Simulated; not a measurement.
C3H6N2OSi: results and run times by method

C3H6N2OSi (SMILES [SiH3]Oc1cn[nH]c1) has 13 atoms, and is taken here as neutral and with spin multiplicity 1. A run at the CCSD(T)/def2-SVP level (132 basis functions) finished in 28 s, on 2 threads of an Intel Xeon at 2.7 GHz. Every run below took under a minute.

Neighbour distances include: Si–O 1.68 Å, C–O 1.35 Å, N–N 1.33 Å, C–N 1.34 to 1.36 Å. Single points, run with an electronic-structure code. Each run used 2 threads of an Intel Xeon at 2.7 GHz.

Method   Basis                       Energy (hartree)  Correlation energy (hartree)  Wall time  Notes
MP2      def2-TZVPP (312 functions)  −591.14659        −1.23882                      16 s       11 frozen orbitals
CCSD(T)  def2-SVP (132 functions)    −590.53674        −1.08257                      28 s       11 frozen orbitals

No cost ratio is given, since the runs differ in settings.

Another geometry was used too. Neighbour distances include: Si–O 1.63 Å, C–O 1.34 Å, N–N 1.33 Å, C–N 1.32 to 1.35 Å. Single point, run with an electronic-structure code. Settings: def2-SVP (132 functions); no search from other starts. r²SCAN-D4 took 2.1 s on 2 threads of an Intel Xeon at 2.7 GHz. Result: energy −591.63168 hartree.

The CCSD(T)/def2-SVP run was launched with:
    dft run input.yaml --threads 2 --pin off --max-ram 5220MiB --events-out events.jsonl --progress --plain --runs-dir runs

Times are wall-clock times, each measured once on a shared host, where other jobs can slow it. The times of the program are those of a development build of December 2026. Unless noted, its times include a search for a lower state from other starts. The results hold for the settings shown, and need not be converged.
